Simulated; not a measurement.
# The cost of calculations on B9P2H10

B9P2H10 has 21 atoms, and is taken here as neutral and with spin multiplicity 2. A run at the PBE0-D4/def2-SVP level (212 basis functions) needed 20 s, on 4 threads of an Arm Neoverse V2.

Neighbour distances: P–P 2.27 Å, B–P 1.97 to 2.11 Å, B–B 1.75 to 1.86 Å, B–H 1.21 to 1.37 Å. Single points, computed with an electronic-structure code. Settings: def2-SVP (212 functions); unrestricted; no search from other starts. Hardware for each run: 4 threads of an Arm Neoverse V2.
- PBE-D4 (started from an earlier run): 10 s; energy −911.45197 hartree
- BHLYP-D4 (started from an earlier run): 15 s; energy −911.95788 hartree
- PBE0-D4: 20 s; energy −911.57455 hartree

No ratio to PBE-D4 is drawn for BHLYP-D4 or PBE0-D4, because of different settings or a start from an earlier run.

The starting geometry is the same as above. Geometry optimisation, computed with an electronic-structure code. Settings: def2-SVP (212 functions); unrestricted; no search from other starts. r²SCAN-D4 took 57 s on 4 threads of an Arm Neoverse V2. Result: energy −911.92979 hartree, dipole 1.75 D.

The PBE0-D4 run was launched with `dft run in.yaml --threads 4 --pin off --events-out ev --progress --plain --max-ram 6963MiB`.

Each time is the wall time of a single run on a host shared with other jobs, which makes it rough. The times of the program are those of a development build of December 2026. Results belong to these settings; their convergence is not shown here.
